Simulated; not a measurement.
# The cost of calculations on ScNi

The system is a crystal of composition ScNi. A relaxation of cell and atoms at the r²SCAN level (2 atoms, 18×18×18 k mesh) took 60 s, on 1 thread of an Arm Neoverse V1.

Starting cell: 2 atoms, space group Pm-3m, edges of 3.153 Å, angles of 90°, 15.67 Å³ per atom. Relaxations of cell and atoms, computed with an electronic-structure code. Settings: an 18×18×18 k mesh; no spin polarisation.
- PBE (plane waves to 420 eV with PAW): 20 s on 1 thread of an Intel Xeon Platinum 8488C (Sapphire Rapids); relaxed volume 15.92 Å³/atom, no gap
- r²SCAN (plane waves to 500 eV with PAW): 60 s on 1 thread of an Arm Neoverse V1; relaxed volume 15.58 Å³/atom, no gap

No ratio is drawn from the two times, since the runs differ in hardware and settings.

The r²SCAN run was launched with `dft run input.yaml --threads 1 --pin off --max-ram 2560MiB --backend cpu --events-out ev --progress --plain --runs-dir out`.

Each time is the wall time of a single run on a shared host, where other jobs can slow it. The program was a development build of December 2026, and later builds may differ in speed. Results belong to these settings; their convergence is not shown here.
